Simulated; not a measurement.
# Timings for P3Se: PBE, PBE0 and more

P3Se has 4 atoms, and is taken here with a charge of +1 and with spin multiplicity 1. A run at the PBE0-D4/def2-TZVP level (159 basis functions) took 1.8 s, on 4 threads of an Arm Neoverse V2, building on an earlier run. Every run below took under ten seconds.

Neighbour distances: P–Se 2.35 Å, P–P 2.20 to 2.23 Å. Single points, computed with an electronic-structure code. Settings: def2-TZVP (159 functions); no search from other starts; started from an earlier run. Hardware for each run: 4 threads of an Arm Neoverse V2.
- PBE-D4: 1.1 s; energy −3424.57810 hartree, HOMO–LUMO gap 1.05 eV
- r²SCAN-D4: 2.6 s; energy −3425.29176 hartree, HOMO–LUMO gap 1.23 eV
- PBE0-D4: 1.8 s; energy −3424.71616 hartree, HOMO–LUMO gap 2.72 eV

No ratio to PBE-D4 is drawn for r²SCAN-D4 or PBE0-D4, because of a start from an earlier run.

The PBE0-D4 run was launched with `dft run in.yaml --threads 4 --pin off --events-out ev --progress --plain --max-ram 3916MiB`.

Each time is the wall time of a single run on a shared host, where other jobs can slow it. The program was a development build of December 2026, and later builds may differ in speed. The results hold for the settings shown, and need not be converged.
